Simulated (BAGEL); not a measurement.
# What HF and B3LYP cost for CH4GeN2

CH4GeN2 (SMILES N#[C][GeH2][NH2]) has 8 atoms, and is taken here as neutral and with spin multiplicity 1. A run at the B3LYP/def2-SVP level (94 basis functions) finished in 15 s in BAGEL, on 1 thread of an Arm Neoverse V2.

Neighbour distances include: Ge–N 1.80 Å, Ge–C 1.92 Å, C–N 1.14 Å, Ge–H 1.50 to 1.51 Å. Single points, run with BAGEL 1.2.2. Settings: def2-SVP (94 functions); density fitting with qzvpp-jkfit. Each one ran with 1 thread of an Arm Neoverse V2.
- HF: 3.3 s; energy −2224.08559 hartree, HOMO–LUMO gap 14.53 eV, dipole 4.66 D
- B3LYP: 15 s; energy −2226.67490 hartree, HOMO–LUMO gap 6.91 eV, dipole 4.37 D

At the same numerical settings on the same kind of machine, B3LYP took about 4.4 times as long as HF.

The B3LYP run was launched with `BAGEL_NUM_THREADS=1 BAGEL dft.json > dft.out`.

Times are wall-clock times, each measured once on a shared host, where other jobs can slow it. The results hold for the settings shown, and need not be converged.
